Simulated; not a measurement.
# The cost of calculations on AlPN

AlPN has 3 atoms, and is taken here with a charge of +1 and with spin multiplicity 5, which need not be its ground state. A run at the CCSD(T)/def2-QZVPP level (197 basis functions) finished in 52 s, on 4 threads of an Arm Neoverse V2. Every run below took under a minute.

Neighbour distances: Al–P 2.20 Å, Al–N 1.82 Å. Single points, run with an electronic-structure code. Settings: unrestricted.

| Method | Basis | Energy (hartree) | Correlation energy (hartree) | Wall time | Hardware | Notes |
| --- | --- | --- | --- | --- | --- | --- |
| PBE | cc-pVDZ (50 functions) | −637.70952 | – | 4.3 s | 1 thread, Arm Neoverse V1 |  |
| B97M-V | cc-pVDZ (50 functions) | −637.91625 | – | 19 s | 1 thread, Arm Neoverse V1 |  |
| r²SCAN | cc-pVDZ (50 functions) | −637.98632 | – | 13 s | 1 thread, Arm Neoverse V1 |  |
| HF | cc-pVDZ (50 functions) | −636.76060 | – | 1.7 s | 1 thread, Arm Neoverse V1 |  |
| B3LYP | cc-pVDZ (50 functions) | −638.10455 | – | 4.2 s | 1 thread, Arm Neoverse V1 |  |
| PBE0 | cc-pVDZ (50 functions) | −637.76602 | – | 5.0 s | 1 thread, Arm Neoverse V1 |  |
| ωB97M-V | cc-pVDZ (50 functions) | −638.02415 | – | 17 s | 1 thread, Arm Neoverse V1 |  |
| B2PLYP | cc-pVDZ (50 functions) | −637.77552 | – | 6.0 s | 1 thread, Arm Neoverse V1 | 11 frozen orbitals |
| RPA@PBE | cc-pVDZ (50 functions) | −637.13751 | −0.40379 | 7.0 s | 1 thread, Arm Neoverse V1 | 11 frozen orbitals |
| BCCD | cc-pVDZ (50 functions) | −637.00158 | −0.24098 | 7.5 s | 1 thread, Arm Neoverse V1 | 11 frozen orbitals |
| CCSD(T) | cc-pVDZ (50 functions) | −637.00929 | −0.24870 | 8.0 s | 1 thread, Arm Neoverse V1 | 11 frozen orbitals |
| CCSD(T) | def2-TZVPP (115 functions) | −637.10284 | −0.31169 | 12 s | 1 × NVIDIA H100 + 2 threads, AMD EPYC 7R13 (Zen 3) | 11 frozen orbitals |
| CCSD(T) | def2-QZVPP (197 functions) | −637.14091 | −0.33156 | 52 s | 4 threads, Arm Neoverse V2 | 11 frozen orbitals |
| CCSDT(Q) | cc-pVDZ (50 functions) | −637.01179 | −0.25119 | 40 s | 1 thread, Arm Neoverse V1 | 11 frozen orbitals |

No ratio to PBE/cc-pVDZ is drawn for the higher levels, because of different hardware or settings or searches for a lower state. CCSDT(Q)/cc-pVDZ lies 2.50 millihartree below CCSD(T)/cc-pVDZ.

The CCSD(T)/def2-QZVPP run was launched with `dft run in.yaml --threads 4 --pin off --events-out ev --progress --plain --max-ram 9574MiB`.

Times are wall-clock times, each measured once on a host shared with other jobs, which makes it rough. Other jobs may have used the GPU too. The times of the program are those of a development build of December 2026. Unless noted, its times include a search for a lower state from other starts. The results hold for the settings shown, and need not be converged.
